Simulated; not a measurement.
# AlN2H2: results and run times by method

AlN2H2 (SMILES N#[N+][AlH2]) has 5 atoms, and is taken here with a charge of +1 and with spin multiplicity 1. A run at the CCSD(T)/def2-TZVPP level (132 basis functions) needed 17 s, on 1 thread of an Arm Neoverse N1. Every run below took under a minute.

Neighbour distances: Al–N 2.16 Å, N–N 1.10 Å, Al–H 1.55 Å. Single points, run with an electronic-structure code. Each one ran with 1 thread of an Arm Neoverse N1.

| Method | Basis | Energy (hartree) | Correlation energy (hartree) | HOMO–LUMO gap (eV) | Wall time | Notes |
| --- | --- | --- | --- | --- | --- | --- |
| PBE0 | def2-TZVPD (135 functions) | −352.65665 | – | 6.87 | 5.7 s | also forces |
| CCSD(T) | def2-TZVPP (132 functions) | −352.26961 | −0.47557 | – | 17 s | 7 frozen orbitals |

No cost ratio is given, since the runs differ in settings.

Another geometry was used too. Neighbour distances: Al–N 2.01 Å, N–N 1.09 Å, Al–H 1.52 Å. Single point, computed with an electronic-structure code. Settings: def2-SVP (56 functions); no search from other starts. r²SCAN-D4 took 1.9 s on 1 thread of an Arm Neoverse N1. Result: energy −352.58919 hartree, HOMO–LUMO gap 4.31 eV.

The CCSD(T)/def2-TZVPP run was launched with `dft run input.yaml --threads 1 --pin off --max-ram 2610MiB --events-out events.jsonl --progress --plain --runs-dir runs`.

Times are wall-clock times, each measured once on a host shared with other jobs, which makes it rough. The program was a development build of December 2026, and later builds may differ in speed. Unless noted, its times include a search for a lower state from other starts. Results belong to these settings; their convergence is not shown here.
